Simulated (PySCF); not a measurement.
# What KT3 and PBE0 cost for C9H10FO

C9H10FO (SMILES [O+]#CC(F)C#CCC1CCC1) has 21 atoms, and is taken here with a charge of +1 and with spin multiplicity 1. An NMR calculation at the PBE0/pcSseg-1 level (237 basis functions) took 41 s in PySCF, on 2 threads of an Intel Xeon Platinum 8488C (Sapphire Rapids). Every run below took under five minutes.

Neighbour distances: C–F 1.34 Å, C–O 1.12 Å, C–C 1.22 to 1.54 Å, C–H 1.10 to 1.11 Å. NMR calculations, run with PySCF 2.14.0 (with in-house routines). Settings: density fitting. Hardware for each run: 2 threads of an Intel Xeon Platinum 8488C (Sapphire Rapids).
- KT3 (pcSseg-2, 536 functions): 2.7 min; mean C shielding 111.0 ppm, mean H shielding 28.17 ppm, HOMO–LUMO gap 1.73 eV
- PBE0 (pcSseg-1, 237 functions; also field gradients, a triplet excitation and fields on a grid): 41 s; mean C shielding 117.9 ppm, mean H shielding 28.41 ppm, HOMO–LUMO gap 3.61 eV

No ratio is drawn from the two times, since the runs differ in settings.

Times are wall-clock times, each measured once on a shared host, where other jobs can slow it. The results hold for the settings shown, and need not be converged.
